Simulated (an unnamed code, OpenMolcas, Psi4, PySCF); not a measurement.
How long does CCSD(T) take for CHBrF?

CHBrF (SMILES F[CH-]Br) has 4 atoms, and is taken here with a charge of −1 and with spin multiplicity 1. A run at the CCSD(T)/def2-TZVPPD level (151 basis functions) took 42 s in the unnamed code, on 2 threads of an Arm Neoverse V2.

Neighbour distances: C–Br 2.06 Å, C–F 1.43 Å, C–H 1.13 Å. Single points, run with PySCF 2.14.0. Settings: STO-3G (29 functions). Each run used 1 thread of an Arm Neoverse V1.

Method    Energy (hartree)  Correlation energy (hartree)  HOMO–LUMO gap (eV)  Notes
PBE       −2681.84238       –                             3.85
SVWN5     −2677.64162       –                             3.57
r²SCAN    −2682.48327       –                             4.64
B3LYP     −2682.41622       –                             6.33
M06-2X    −2682.47146       –                             9.55
PBE0      −2682.09583       –                             6.90
B2PLYP    −2681.92739       –                             –                   11 frozen orbitals
MP2       −2680.54086       −0.05893                      –                   11 frozen orbitals
CISD      −2680.55955       −0.07762                      –                   11 frozen orbitals
CCSD(T)   −2680.56320       −0.08127                      –                   11 frozen orbitals
CCSDT     −2680.56370       −0.08176                      –                   11 frozen orbitals
CCSDT(Q)  −2680.56370       −0.08177                      –                   11 frozen orbitals

The highest filled level lies above zero in at least one run, where the extra charge is then held only by the finite basis. CCSDT(Q) lies 0.50 millihartree below CCSD(T).

The geometry is the same as above. Single points with forces, computed with OpenMolcas 26.06. Settings: pcseg-1 (60 functions). Each one ran with 1 thread of an Arm Neoverse V2.

Method  Energy (hartree)  HOMO–LUMO gap (eV)
BLYP    −2712.35543       3.03
B3LYP   −2712.37518       4.95

At the same numerical settings on the same kind of machine, B3LYP took about as long as BLYP. The highest filled level lies above zero in at least one run, where the extra charge is then held only by the finite basis.

The geometry is the same as above. Single points, computed with Psi4 1.11.

Method     Basis                       Energy (hartree)  Correlation energy (hartree)  HOMO–LUMO gap (eV)  Notes
CAM-B3LYP  cc-pVTZ (117 functions)     −2712.84970       –                             7.61                also forces
MP3        cc-pV(D+d)Z (60 functions)  −2710.67829       −0.46753                      –                   11 frozen orbitals; unrestricted

Another geometry was used too. Neighbour distances: C–Br 2.18 Å, C–F 1.41 Å, C–H 1.11 Å. Single points, computed with the unnamed code. Settings: def2-TZVPPD (151 functions). Each one ran with 2 threads of an Arm Neoverse V2.

Method     Energy (hartree)  Correlation energy (hartree)  HOMO–LUMO gap (eV)  Wall time  Notes
PBE-D4     −2712.21539       –                             –                   2.1 s
r²SCAN-D4  −2712.66045       –                             –                   3.2 s
PBE0-D4    −2712.29874       –                             4.11                2.1 s
CCSD(T)    −2711.05561       −0.74525                      –                   42 s       11 frozen orbitals

On like hardware and at like settings, r²SCAN-D4 took about 1.5 times as long as PBE-D4, PBE0-D4 about as long and CCSD(T) about 20 times.

The CCSD(T)/def2-TZVPPD run was launched with:
    dft run in.yaml --threads 2 --pin off --events-out ev --progress --plain --max-ram 4352MiB

Each time is the wall time of a single run on a shared host, where other jobs can slow it. The unnamed code was a development build of December 2026, and later builds may differ in speed. Unless noted, its times include a search for a lower state from other starts. Results belong to these settings; their convergence is not shown here.
